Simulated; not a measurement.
# SnSi2H5OF: results and run times by method

SnSi2H5OF (SMILES [F][Sn-2][O+]=[SiH][SiH3].[H+]) has 10 atoms, and is taken here as neutral and with spin multiplicity 1. A run at the r²SCAN-D4/def2-SVP level (115 basis functions) finished in 3.0 s, on 2 threads of an Intel Xeon Platinum 8259CL (Cascade Lake).

Neighbour distances include: Sn–F 2.08 Å, Sn–O 2.45 Å, Si–Si 2.31 Å, Si–O 1.54 Å. No bond of normal length joins SnSi2H4OF and H, which come within 2.18 Å. Single points, run with an electronic-structure code. Hardware for each run: 2 threads of an Intel Xeon Platinum 8259CL (Cascade Lake).

| Method | Basis | Energy (hartree) | HOMO–LUMO gap (eV) | Wall time | Notes |
| --- | --- | --- | --- | --- | --- |
| r²SCAN-D4 | def2-SVP (115 functions) | −970.99957 | 3.39 | 3.0 s | no search from other starts; core potential |
| HF | STO-3G (60 functions) | −6709.14640 | – | 1.2 s |  |

No cost ratio is given, since the runs differ in settings.

The r²SCAN-D4/def2-SVP run was launched with `dft run input.yaml --threads 2 --pin off --max-ram 4350MiB --events-out events.jsonl --progress --plain --runs-dir runs`.

Each time is the wall time of a single run on a host shared with other jobs, which makes it rough. The times of the program are those of a development build of December 2026. Unless noted, its times include a search for a lower state from other starts. The results hold for the settings shown, and need not be converged.
